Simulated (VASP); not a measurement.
# Timings for WB3: PBE and r²SCAN

The system is a crystal of composition WB3. A relaxation of cell and atoms at the r²SCAN level (4 atoms, 6×6×6 k mesh) needed 4.5 min in VASP, with 1 MPI rank on an Intel Xeon Platinum 8481C (Sapphire Rapids). Every run below took under five minutes.

Starting cell: 4 atoms, space group Fm-3m, edges of 3.854 Å, angles of 60°, 10.12 Å³ per atom. Relaxations of cell and atoms, computed with VASP 6.6.1. Settings: a 6×6×6 k mesh; no spin polarisation.

| Method | Basis | Relaxed volume (Å³/atom) | Gap (eV) | Wall time | Hardware |
| --- | --- | --- | --- | --- | --- |
| PBE | PAW (B, W_sv), 500 eV | 9.06 | none | 20 s | 1 MPI rank, Intel Xeon |
| r²SCAN | PAW (B, W_sv), 550 eV | 8.97 | none | 4.5 min | 1 MPI rank, Intel Xeon Platinum 8481C (Sapphire Rapids) |

No cost ratio is given, since the runs differ in hardware and settings. The time of r²SCAN includes a first relaxation with PBE, which took 56 s.

Each step of the r²SCAN run was launched with `mpirun -np 1 vasp_std > vasp.out`.

Each time is the wall time of a single run on a host shared with other jobs, which makes it rough. The results hold for the settings shown, and need not be converged.
